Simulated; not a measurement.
# EuN: results and run times by method

The system is a crystal of composition EuN. A run at the r²SCAN level (2 atoms, 12×12×12 k mesh) needed 26 s, on 2 threads of an Arm Neoverse V1. Every run below took under a minute.

Cell: 2 atoms, space group F-43m, edges of 3.808 Å, angles of 60°, 19.52 Å³ per atom. Single points with forces, stress and populations, computed with an electronic-structure code. Settings: spin-polarised. Each run used 2 threads of an Arm Neoverse V1.

| Method | Basis | k mesh | Gap (eV) | Pressure (GPa) | Net moment (μB) | Wall time |
| --- | --- | --- | --- | --- | --- | --- |
| PBE | PAW, 420 eV | 6×6×6 | none | 0.0 | 6.00 | 3.3 s |
| r²SCAN | PAW, 500 eV | 12×12×12 | none | −0.2 | 6.00 | 26 s |

No ratio is drawn from the two times, since the runs differ in settings.

The r²SCAN run was launched with `dft run input.yaml --threads 2 --pin off --max-ram 2662MiB --backend cpu --events-out ev --progress --plain --runs-dir out`.

Each time is the wall time of a single run on a host shared with other jobs, which makes it rough. The times of the program are those of a development build of December 2026. With spin, its times can include a search for a lower state. Results belong to these settings; their convergence is not shown here.
